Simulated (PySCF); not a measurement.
# How long does PBE0 take for C6H10OSi?

C6H10OSi (SMILES C=CC=CC=CO[SiH3]) has 18 atoms, and is taken here as neutral and with spin multiplicity 1. An NMR calculation at the PBE0/pcSseg-1 level (193 basis functions) needed 38 s in PySCF, on 1 thread of an Intel Xeon at 2.6 GHz. Every run below took under a minute.

Neighbour distances include: Si–O 1.62 Å, C–O 1.34 Å, C–C 1.33 to 1.44 Å, Si–H 1.46 Å. NMR calculations with field gradients and a triplet excitation, computed with PySCF 2.14.0 (with in-house routines). Settings: density fitting. Hardware for each run: 1 thread of an Intel Xeon at 2.6 GHz.

| Method | Basis | Mean C shielding (ppm) | Mean H shielding (ppm) | HOMO–LUMO gap (eV) | Wall time |
| --- | --- | --- | --- | --- | --- |
| revPBE | pcSseg-1 (193 functions) | 52.3 | 25.95 | 2.94 | 53 s |
| HSE06 | MINI (54 functions) | 112.9 | 25.06 | 3.95 | 17 s |
| PBE0 | pcSseg-1 (193 functions) | 52.7 | 25.89 | 4.64 | 38 s |

No ratio to revPBE/pcSseg-1 is drawn for HSE06/MINI or PBE0/pcSseg-1, since the runs differ in settings.

Times are wall-clock times, each measured once on a shared host, where other jobs can slow it. The results hold for the settings shown, and need not be converged.
